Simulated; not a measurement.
# How long does CCSD(T) take for C4H6Te?

C4H6Te (SMILES C=C[Te]C=C) has 11 atoms, and is taken here as neutral and with spin multiplicity 1. A run at the CCSD(T)/def2-TZVPP level (258 basis functions) took 5.6 min, on 4 threads of an Arm Neoverse V1. Every run below took under ten minutes.

Neighbour distances: C–Te 2.09 Å, C–C 1.33 Å, C–H 1.08 to 1.09 Å. Single points, computed with an electronic-structure code. Settings: core potential. Each one ran with 4 threads of an Arm Neoverse V1.

| Method | Basis | Energy (hartree) | Correlation energy (hartree) | HOMO–LUMO gap (eV) | Dipole (D) | Wall time | Notes |
| --- | --- | --- | --- | --- | --- | --- | --- |
| LDA | def2-TZVPP (258 functions) | −422.19282 | – | 3.33 | – | 1.4 s |  |
| BLYP-D4 | def2-TZVPP (258 functions) | −423.95007 | – | 3.30 | – | 2.4 s |  |
| B97M-V | def2-TZVPP (258 functions) | −424.04743 | – | 3.68 | – | 11 s |  |
| r²SCAN-D4 | def2-TZVPP (258 functions) | −424.06125 | – | 3.76 | 0.64 | 6.0 s | also forces |
| HSE06-D4 | def2-TZVPP (258 functions) | −423.86250 | – | 4.34 | – | 3.7 s |  |
| PBE0-D4 | def2-TZVPP (258 functions) | −423.87395 | – | 5.10 | – | 3.3 s |  |
| ωB97X-V | def2-TZVPP (258 functions) | −423.98611 | – | 9.16 | – | 9.0 s |  |
| PBE-QIDH | def2-TZVPP (258 functions) | −423.67560 | – | – | – | 7.5 s | 8 frozen orbitals |
| MP2 | def2-TZVP (210 functions) | −423.05308 | −1.09985 | – | – | 3.4 s | 8 frozen orbitals |
| RPA@PBE | def2-TZVPP (258 functions) | −423.56984 | −1.66866 | – | – | 9.5 s | 8 frozen orbitals |
| CCSD(T) | def2-TZVPP (258 functions) | −423.12552 | −1.17009 | – | – | 5.6 min | 8 frozen orbitals |

At the same numerical settings on the same kind of machine, PBE-QIDH/def2-TZVPP took about 5.4 times as long as LDA/def2-TZVPP, RPA@PBE/def2-TZVPP about 6.8 times and CCSD(T)/def2-TZVPP about 240 times. No ratio to LDA/def2-TZVPP is drawn for r²SCAN-D4/def2-TZVPP or MP2/def2-TZVP, since the runs differ in settings.

The CCSD(T)/def2-TZVPP run was launched with `dft run in.yaml --threads 4 --pin off --events-out ev --progress --plain --max-ram 10444MiB`.

Times are wall-clock times, each measured once on a shared host, where other jobs can slow it. The program was a development build of December 2026, and later builds may differ in speed. Unless noted, its times include a search for a lower state from other starts. Results belong to these settings; their convergence is not shown here.
